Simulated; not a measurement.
# Si48C47Se at 2 levels of theory: results, times and hardware

The system is a supercell of composition Si48C47Se with a charge of +2 per cell. A run at the HSE06 level (96 atoms, 1×1×1 shifted k mesh) took 57 s, on one NVIDIA H100 GPU and 2 threads of an AMD EPYC 7R13 (Zen 3).

Cell: 96 atoms, edges of 9.234, 10.663 and 10.076 Å, angles of 90°, 10.33 Å³ per atom. Single point with forces, populations and analysis of states, computed with an electronic-structure code. Settings: plane waves to 420 eV with PAW; a 1×1×1 shifted k mesh; no spin polarisation; symmetry off. HSE06 took 57 s on one NVIDIA H100 GPU and 2 threads of an AMD EPYC 7R13 (Zen 3). Result: largest force 0.126 eV/Å.

At one k point in this cell, the results of HSE06 may be off.

Starting cell: 96 atoms, edges of 9.234, 10.663 and 10.076 Å, angles of 90°, 10.33 Å³ per atom. Its atoms' positions may differ from those above. Relaxation of the atoms, computed with an electronic-structure code. Further output: populations and fields on a grid. Settings: plane waves to 420 eV with PAW; a 1×1×1 shifted k mesh; no spin polarisation; symmetry off. PBEsol took 24 s on one NVIDIA H100 GPU and 2 threads of an AMD EPYC 7R13 (Zen 3). Result: gap 2.43 eV.

The HSE06 run was launched with `dft run in.yaml --threads 2 --pin off --max-ram 20900MiB --runs-dir r --events-out ev --progress --plain --backend cuda --devices 0, --max-vram 18GiB`.

Each time is the wall time of a single run on a shared host, where other jobs can slow it. Other jobs may have used the GPU too. The times of the program are those of a development build of December 2026. Gaps lie between the cell's highest filled and lowest empty level on the k mesh. The results hold for the settings shown, and need not be converged.
